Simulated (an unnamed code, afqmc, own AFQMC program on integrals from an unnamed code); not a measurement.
# What PBE and CCSD(T) cost for C2H7AlO2

C2H7AlO2 (SMILES C[CH2][Al]([OH])[OH]) has 12 atoms, and is taken here as neutral and with spin multiplicity 1. A run at the CCSD(T)/def2-TZVPP level (264 basis functions) needed 2.9 min in the unnamed code, on 4 threads of an Arm Neoverse V1.

Neighbour distances include: Al–O 1.70 Å, Al–C 1.95 Å, C–C 1.53 Å, O–H 0.95 to 0.96 Å. Single points, computed with the unnamed code. Hardware for each run: 4 threads of an Arm Neoverse V1.

| Method | Basis | Energy (hartree) | Correlation energy (hartree) | HOMO–LUMO gap (eV) | Dipole (D) | Wall time | Notes |
| --- | --- | --- | --- | --- | --- | --- | --- |
| BLYP-D4 | def2-TZVPP (264 functions) | −473.48566 | – | 5.48 | – | 2.3 s |  |
| revPBE-D4 | def2-TZVPP (264 functions) | −473.42631 | – | 5.63 | – | 2.2 s |  |
| B97M-V | def2-TZVPP (264 functions) | −473.43299 | – | 6.03 | – | 9.0 s |  |
| r²SCAN-D4 | def2-TZVPP (264 functions) | −473.38937 | – | 6.34 | 1.38 | 4.8 s | also forces |
| HSE06-D4 | def2-TZVPP (264 functions) | −473.14851 | – | 6.95 | – | 3.3 s |  |
| PBE0-D4 | def2-TZVPP (264 functions) | −473.16691 | – | 7.72 | – | 3.1 s |  |
| r²SCANh-D4 | def2-TZVPP (264 functions) | −473.37555 | – | 7.09 | – | 5.5 s |  |
| PBE-QIDH | def2-TZVPP (264 functions) | −473.04689 | – | – | – | 6.0 s | 9 frozen orbitals |
| MP2 | def2-QZVPP (508 functions) | −472.69486 | −0.98507 | – | – | 22 s | 9 frozen orbitals |
| RPA@PBE | def2-TZVPP (264 functions) | −473.10583 | −1.46807 | – | – | 8.5 s | 9 frozen orbitals |
| CCSD(T) | def2-TZVPP (264 functions) | −472.67369 | −0.98268 | – | – | 2.9 min | 9 frozen orbitals |

On like hardware and at like settings, PBE-QIDH/def2-TZVPP took about 2.7 times as long as BLYP-D4/def2-TZVPP, RPA@PBE/def2-TZVPP about 3.8 times and CCSD(T)/def2-TZVPP about 77 times. No ratio to BLYP-D4/def2-TZVPP is drawn for r²SCAN-D4/def2-TZVPP or MP2/def2-QZVPP, since the runs differ in settings.

Another geometry was used too. Neighbour distances include: Al–O 1.70 to 1.71 Å, Al–C 1.95 Å, C–C 1.53 Å, O–H 0.96 Å. Single points, run with the unnamed code. Each run used one NVIDIA H100 GPU and 1 thread of an AMD EPYC 7R13 (Zen 3).

| Method | Basis | Energy (hartree) | Correlation energy (hartree) | Wall time | Notes |
| --- | --- | --- | --- | --- | --- |
| PBE | def2-TZVP (203 functions) | −473.11755 | – | 2.8 s | unrestricted |
| r²SCAN | def2-TZVP (203 functions) | −473.38163 | – | 3.3 s | unrestricted |
| PBE0 | def2-TZVP (203 functions) | −473.15504 | – | 3.5 s | unrestricted |
| B2PLYP | def2-TZVP (203 functions) | −473.23969 | – | 3.5 s | 9 frozen orbitals; unrestricted |
| CCSD(T) | def2-TZVPP (264 functions) | −472.67332 | −0.98348 | 4.7 s | 9 frozen orbitals |

No ratio to PBE/def2-TZVP is drawn for the higher levels, because of different settings or searches for a lower state.

The geometry is the same as just above. Single point, computed with afqmc (an in-house AFQMC program). Settings: def2-SVP (109 functions); 30 correlated electrons; integrals made beforehand. AFQMC/CISD (phaseless, with the CISD trial state; statistical error 0.39 millihartree) result: energy −472.11333 hartree.

The CCSD(T)/def2-TZVPP (CPU) run was launched with `dft run in.yaml --threads 4 --pin off --events-out ev --progress --plain --max-ram 10444MiB`.

Each time is the wall time of a single run on a shared host, where other jobs can slow it. Other jobs may have used the GPU too. The times of the unnamed code are those of a development build of December 2026. Unless noted, its times include a search for a lower state from other starts. Results belong to these settings; their convergence is not shown here.
